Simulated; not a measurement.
# The cost of calculations on ZnGeP2

The system is a crystal of composition ZnGeP2. A run at the G₀W₀@PBE level (4 atoms, 4×4×4 k mesh) took 5.3 min, on 2 threads of an Arm Neoverse N1. Every run below took under ten minutes.

Cell: 4 atoms, space group P-4m2, edges of 3.809, 3.809 and 5.476 Å, angles of 90°, 19.86 Å³ per atom. Single points, computed with an electronic-structure code. Settings: a 4×4×4 k mesh; no spin polarisation.

| Method | Basis | Gap (eV) | Pressure (GPa) | Largest force (eV/Å) | Wall time | Hardware | Notes |
| --- | --- | --- | --- | --- | --- | --- | --- |
| PBE | PAW, 420 eV | 0.18 | 2.6 | 0.047 | 2.3 s | 4 threads, Arm Neoverse N1 | also forces and stress |
| r²SCAN | PAW, 500 eV | 0.44 | 0.1 | 0.040 | 4.6 s | 4 threads, Arm Neoverse N1 | also forces and stress |
| HSE06 | PAW, 420 eV | 0.95 | 1.0 | 0.248 | 2.3 min | 4 threads, Intel Xeon at 2.5 GHz (Skylake/Cascade Lake) | also forces, stress and bands on a path |
| PBE0 | PAW, 420 eV | 1.61 | 0.7 | 0.257 | 2.1 min | 2 threads, Arm Neoverse N1 | also forces, stress and bands on a path |
| G₀W₀@HSE06 | PAW, 420 eV | 1.16 | – | – | 2.8 min | 1 × NVIDIA H100 + 2 threads, AMD EPYC 7R13 (Zen 3) | 435 empty bands; screening to 180 eV; contour deformation |
| G₀W₀@PBE | PAW, 420 eV | 0.71 | – | – | 5.3 min | 2 threads, Arm Neoverse N1 | 237 empty bands; screening to 120 eV; contour deformation |
| G₀W₀@PBE0 | PAW, 420 eV | 1.33 | – | – | 3.5 min | 1 × NVIDIA H100 + 2 threads, AMD EPYC 7R13 (Zen 3) | 435 empty bands; screening to 180 eV; contour deformation |

No ratio to PBE is drawn for the higher levels, since the runs differ in hardware or settings. The gap is 0.77 eV wider with HSE06 than with PBE. The 1.16 eV of G₀W₀@HSE06 is a quasiparticle gap; its starting point has 0.95 eV.

Starting cell: 4 atoms, space group P-4m2, edges of 3.852, 3.852 and 5.518 Å, angles of 90°, 20.47 Å³ per atom. Relaxations of cell and atoms, run with an electronic-structure code. Settings: a 6×6×4 k mesh; no spin polarisation. Each run used 2 threads of an Arm Neoverse V1.

| Method | Basis | Relaxed volume (Å³/atom) | Gap (eV) | Wall time |
| --- | --- | --- | --- | --- |
| LDA | PAW, 420 eV | 19.16 | 0.11 | 16 s |
| r²SCAN | PAW, 500 eV | 19.86 | 0.45 | 37 s |

No ratio is drawn from the two times, since the runs differ in settings.

The G₀W₀@PBE run was launched with `dft run input.yaml --threads 2 --pin off --max-ram 2211MiB --backend cpu --events-out ev --progress --plain --runs-dir out`.

Times are wall-clock times, each measured once on a host shared with other jobs, which makes it rough. Other jobs may have used the GPU too. The program was a development build of December 2026, and later builds may differ in speed. Gaps are read on the k mesh, which can miss the band edges. The results hold for the settings shown, and need not be converged.
